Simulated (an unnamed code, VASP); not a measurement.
# How long does HSE06 take for SiO2?

The system is a periodic cell of composition SiO2. A run at the HSE06 level (24 atoms, 1×1×1 k mesh) took 3.8 min in VASP, with 1 MPI rank on an Intel Xeon Platinum 8259CL (Cascade Lake).

Cell: 24 atoms, space group P1, edges of 10.127, 5.063 and 10.127 Å, angles of 121.4°, 121.4° and 87.6°, 14.96 Å³ per atom. Single points with forces and stress, computed with VASP 6.6.1. Settings: a 1×1×1 k mesh; no spin polarisation. Hardware for each run: 1 MPI rank on an Intel Xeon Platinum 8259CL (Cascade Lake).

| Method | Basis | Pressure (GPa) | Largest force (eV/Å) | Wall time | Notes |
| --- | --- | --- | --- | --- | --- |
| r²SCAN | PAW (O, Si), 660 eV | 1.6 | 10.847 | 9.6 min |  |
| HSE06 | PAW (O, Si), 520 eV | 1.4 | 10.892 | 3.8 min | PRECFOCK = Fast; also fields on a grid |

No cost ratio is given, since the runs differ in settings. The forces show that the atoms are well away from equilibrium. The times of r²SCAN and HSE06 include a first step with PBE, which took 1.9 min and 55 s.

Starting cell: 24 atoms, space group P1, edges of 6.999, 6.999 and 7.318 Å, angles of 90°, 14.93 Å³ per atom. Relaxation of the atoms, run with the unnamed code. Settings: plane waves to 500 eV with PAW; a 2×2×2 shifted k mesh; no spin polarisation; r²SCAN. Result: gap 7.53 eV.

Each step of the HSE06 run was launched with `mpirun -np 1 vasp_gam > vasp.out`.

Times are wall-clock times, each measured once on a host shared with other jobs, which makes it rough. The unnamed code was a development build of December 2026. Gaps are read on the k mesh, which can miss the band edges. The 1×1×1 mesh is coarse, and a denser one would cost more. The results hold for the settings shown, and need not be converged.
